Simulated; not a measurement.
# AlSi2H6: results and run times by method

AlSi2H6 has 9 atoms, and is taken here with a charge of +1 and with spin multiplicity 1. A run at the CCSD(T)/def2-TZVPP level (210 basis functions) needed 36 s, on 2 threads of an Intel Xeon Platinum 8259CL (Cascade Lake). Every run below took under a minute.

Neighbour distances: Si–Si 2.36 Å, Al–Si 2.52 Å, Si–H 1.48 to 1.49 Å, Al–H 1.57 Å. Single points, run with an electronic-structure code. Settings: def2-TZVPP (210 functions). Each run used 2 threads of an Intel Xeon Platinum 8259CL (Cascade Lake).
- PBE-D4: 2.4 s; energy −824.26709 hartree
- r²SCAN-D4: 3.8 s; energy −824.62230 hartree
- B3LYP-D4: 3.8 s; energy −824.79392 hartree
- PBE0-D4: 3.6 s; energy −824.34995 hartree, HOMO–LUMO gap 3.98 eV
- ωB97M-V: 11 s; energy −824.62908 hartree
- CCSD(T) (15 frozen orbitals): 36 s; energy −823.37161 hartree, correlation energy −0.36743 hartree

On like hardware and at like settings, r²SCAN-D4 took about 1.6 times as long as PBE-D4, ωB97M-V about 4.5 times and CCSD(T) about 15 times.

The CCSD(T) run was launched with `dft run in.yaml --threads 2 --pin off --events-out ev --progress --plain --max-ram 4352MiB`.

Times are wall-clock times, each measured once on a shared host, where other jobs can slow it. The times of the program are those of a development build of December 2026. Unless noted, its times include a search for a lower state from other starts. Results belong to these settings; their convergence is not shown here.
